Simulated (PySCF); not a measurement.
# C6H11P2 at 2 levels of theory: results, times and hardware

C6H11P2 (SMILES C#CP(C=C)C[PH2+]C) has 19 atoms, and is taken here with a charge of +1 and with spin multiplicity 1. An NMR calculation at the PBE0/pcSseg-1 level (205 basis functions) needed 54 s in PySCF, on 1 thread of an Arm Neoverse N1. Every run below took under five minutes.

Neighbour distances: C–P 1.77 to 1.90 Å, C–C 1.22 to 1.33 Å, P–H 1.41 Å, C–H 1.08 to 1.10 Å. TDDFT calculation with polarisability, run with PySCF 2.14.0 (with in-house routines). Settings: def2-SVPD (256 functions); density fitting; continuum solvent, acetonitrile. CAM-B3LYP (6 singlets) took 1.7 min on 1 thread of an Arm Neoverse N1. Result: lowest singlet excitation 5.18 eV, HOMO–LUMO gap 8.60 eV.

The geometry is the same as above. NMR calculation, run with PySCF 2.14.0 (with in-house routines). Settings: pcSseg-1 (205 functions); density fitting; continuum solvent, cyclohexane. PBE0 took 54 s on 1 thread of an Arm Neoverse N1. Result: mean C shielding 102.0 ppm, mean H shielding 26.96 ppm, HOMO–LUMO gap 6.14 eV.

Each time is the wall time of a single run on a shared host, where other jobs can slow it. Results belong to these settings; their convergence is not shown here.
